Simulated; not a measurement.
# CH4Al2B: results and run times by method

CH4Al2B has 8 atoms, and is taken here as neutral and with spin multiplicity 2. A run at the CCSD(T)/def2-SVP level (84 basis functions) needed 11 s, on 2 threads of an Intel Xeon Platinum 8259CL (Cascade Lake). Every run below took under a minute.

Neighbour distances include: Al–Al 2.76 Å, Al–C 1.96 to 2.10 Å, Al–B 2.21 Å, B–C 1.48 Å. Single points, computed with an electronic-structure code. Settings: unrestricted. Each run used 2 threads of an Intel Xeon Platinum 8259CL (Cascade Lake).
- PBE0 (def2-TZVPD, 196 functions; also forces): 14 s; energy −549.87859 hartree, dipole 1.21 D
- MP2 (def2-TZVPP, 202 functions; 12 frozen orbitals): 19 s; energy −549.08906 hartree, correlation energy −0.40261 hartree
- CCSD(T) (def2-SVP, 84 functions; 12 frozen orbitals): 11 s; energy −548.84188 hartree, correlation energy −0.39519 hartree

No ratio to PBE0/def2-TZVPD is drawn for MP2/def2-TZVPP or CCSD(T)/def2-SVP, since the runs differ in settings.

The CCSD(T)/def2-SVP run was launched with `dft run input.yaml --threads 2 --pin off --max-ram 4350MiB --events-out events.jsonl --progress --plain --runs-dir runs`.

Times are wall-clock times, each measured once on a shared host, where other jobs can slow it. The times of the program are those of a development build of December 2026. Unless noted, its times include a search for a lower state from other starts. Results belong to these settings; their convergence is not shown here.
